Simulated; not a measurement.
# The cost of calculations on CH8B2Si2

CH8B2Si2 has 13 atoms, and is taken here as neutral and with spin multiplicity 1. A run at the CCSD(T)/def2-TZVPP level (289 basis functions) finished in 3.9 min, on 4 threads of an Arm Neoverse V1. Every run below took under five minutes.

Neighbour distances include: Si–Si 2.61 Å, Si–C 1.88 to 1.90 Å, B–Si 2.05 to 2.10 Å, B–C 1.56 Å. Single points, run with an electronic-structure code. Each one ran with 4 threads of an Arm Neoverse V1.

| Method | Basis | Energy (hartree) | Correlation energy (hartree) | HOMO–LUMO gap (eV) | Dipole (D) | Wall time | Notes |
| --- | --- | --- | --- | --- | --- | --- | --- |
| PBE-D4 | def2-TZVPP (289 functions) | −671.16779 | – | 3.97 | 0.75 | 5.5 s | also forces |
| r²SCAN-D4 | def2-TZVPP (289 functions) | −671.49274 | – | 4.38 | 0.76 | 10 s | also forces |
| PBE0-D4 | def2-TZVPP (289 functions) | −671.24826 | – | 5.88 | – | 7.5 s |  |
| ωB97M-V | def2-TZVPP (289 functions) | −671.49596 | – | 9.84 | 0.77 | 25 s | also forces |
| ωB97X-V | def2-TZVPP (289 functions) | −671.48849 | – | 10.19 | – | 16 s |  |
| B2PLYP | def2-TZVPP (289 functions) | −671.25214 | – | – | – | 12 s | 13 frozen orbitals |
| MP2 | def2-QZVPP (551 functions) | −670.44465 | −0.69805 | – | – | 54 s | 13 frozen orbitals |
| CCSD(T) | def2-TZVPP (289 functions) | −670.47040 | −0.74571 | – | – | 3.9 min | 13 frozen orbitals |

At the same numerical settings on the same kind of machine, r²SCAN-D4/def2-TZVPP took about 1.8 times as long as PBE-D4/def2-TZVPP, and ωB97M-V/def2-TZVPP about 4.4 times. No ratio to PBE-D4/def2-TZVPP is drawn for the other higher levels, since the runs differ in settings.

The CCSD(T)/def2-TZVPP run was launched with `dft run in.yaml --threads 4 --pin off --events-out ev --progress --plain --max-ram 10444MiB`.

Times are wall-clock times, each measured once on a host shared with other jobs, which makes it rough. The times of the program are those of a development build of December 2026. Unless noted, its times include a search for a lower state from other starts. The results hold for the settings shown, and need not be converged.
